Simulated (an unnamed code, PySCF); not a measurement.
# How long does CCSD(T) take for C2H10AlN?

C2H10AlN (SMILES C[NH+](C)[AlH3-]) has 14 atoms, and is taken here as neutral and with spin multiplicity 1. A run at the CCSD(T)/def2-TZVPP level (275 basis functions) needed 2.0 min in the unnamed code, on 4 threads of an Arm Neoverse V2.

Neighbour distances include: Al–N 2.05 Å, C–N 1.47 Å, Al–H 1.61 Å, N–H 1.02 Å. Single points, run with the unnamed code. Hardware for each run: 4 threads of an Arm Neoverse V2.

| Method | Basis | Energy (hartree) | Correlation energy (hartree) | HOMO–LUMO gap (eV) | Dipole (D) | Wall time | Notes |
| --- | --- | --- | --- | --- | --- | --- | --- |
| LDA | def2-TZVPP (275 functions) | −377.15192 | – | 5.24 | – | 1.1 s |  |
| BLYP-D4 | def2-TZVPP (275 functions) | −379.40832 | – | 5.38 | – | 1.9 s |  |
| B97M-V | def2-TZVPP (275 functions) | −379.41203 | – | 5.98 | – | 8.5 s |  |
| r²SCAN-D4 | def2-TZVPP (275 functions) | −379.35560 | – | 6.26 | 5.38 | 4.2 s | also forces |
| CAM-B3LYP-D4 | def2-TZVPP (275 functions) | −379.40891 | – | 9.74 | – | 2.8 s |  |
| HSE06-D4 | def2-TZVPP (275 functions) | −379.17415 | – | 6.72 | – | 2.5 s |  |
| PBE0-D4 | def2-TZVPP (275 functions) | −379.18982 | – | 7.49 | – | 2.3 s |  |
| B2PLYP | def2-TZVPP (275 functions) | −379.22144 | – | – | – | 4.7 s | 8 frozen orbitals |
| MP2 | def2-QZVPP (541 functions) | −378.72321 | −0.72429 | – | – | 21 s | 8 frozen orbitals |
| RPA@PBE | def2-TZVPP (275 functions) | −379.13670 | −1.19826 | – | – | 4.8 s | 8 frozen orbitals |
| CCSD(T) | def2-TZVPP (275 functions) | −378.74683 | −0.76211 | – | – | 2.0 min | 8 frozen orbitals |

At the same numerical settings on the same kind of machine, B2PLYP/def2-TZVPP took about 4.1 times as long as LDA/def2-TZVPP, RPA@PBE/def2-TZVPP about 4.1 times and CCSD(T)/def2-TZVPP about 100 times. No ratio to LDA/def2-TZVPP is drawn for r²SCAN-D4/def2-TZVPP or MP2/def2-QZVPP, since the runs differ in settings.

Neighbour distances include: Al–N 2.05 Å, C–N 1.47 Å, Al–H 1.61 Å, N–H 1.02 Å. Single points with forces, run with PySCF 2.14.0. Each one ran with 1 thread of an Intel Xeon at 2.5 GHz (Skylake/Cascade Lake).

| Method | Basis | Energy (hartree) | HOMO–LUMO gap (eV) | Dipole (D) |
| --- | --- | --- | --- | --- |
| PBE | 6-31G (60 functions) | −378.99901 | 5.85 | 5.63 |
| HF | def2-SVP (110 functions) | −377.75025 | 14.02 | 5.73 |
| PBE0 | def2-SVP (110 functions) | −378.94572 | 7.84 | 5.58 |

The CCSD(T)/def2-TZVPP run was launched with `dft run in.yaml --threads 4 --pin off --events-out ev --progress --plain --max-ram 10444MiB`.

Each time is the wall time of a single run on a host shared with other jobs, which makes it rough. The times of the unnamed code are those of a development build of December 2026. Unless noted, its times include a search for a lower state from other starts. Results belong to these settings; their convergence is not shown here.
